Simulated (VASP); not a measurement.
# The cost of calculations on Cr3AlO6

The system is a crystal of composition Cr3AlO6. A run at the r²SCAN level (10 atoms, 6×6×6 k mesh) needed 29 min in VASP, with 1 MPI rank on an Intel Xeon (Emerald Rapids).

Cell: 10 atoms, space group R3, edges of 5.338 Å, angles of 55.5°, 9.65 Å³ per atom. Single points with forces, stress and populations, computed with VASP 6.6.1. Settings: a 6×6×6 k mesh; spin-polarised.
- PBE+U (plane waves to 600 eV with PAW (Al, Cr_pv, O); U = 3.7 eV on Cr): 10 min with 1 MPI rank on an Intel Xeon; gap 3.09 eV, pressure 5.8 GPa, largest force 0.336 eV/Å, net moment 9.00 μB
- r²SCAN (plane waves to 660 eV with PAW (Al, Cr_pv, O); also fields on a grid): 29 min with 1 MPI rank on an Intel Xeon (Emerald Rapids); gap 1.61 eV, pressure −5.0 GPa, largest force 0.139 eV/Å, net moment 9.00 μB

No ratio is drawn from the two times, since the runs differ in hardware and settings. The time of r²SCAN includes a first step with PBE, which took 7.5 min.

Each step of the r²SCAN run was launched with `mpirun -np 1 vasp_std > vasp.out`.

Each time is the wall time of a single run on a shared host, where other jobs can slow it. Gaps are read on the k mesh, which can miss the band edges. Results belong to these settings; their convergence is not shown here.
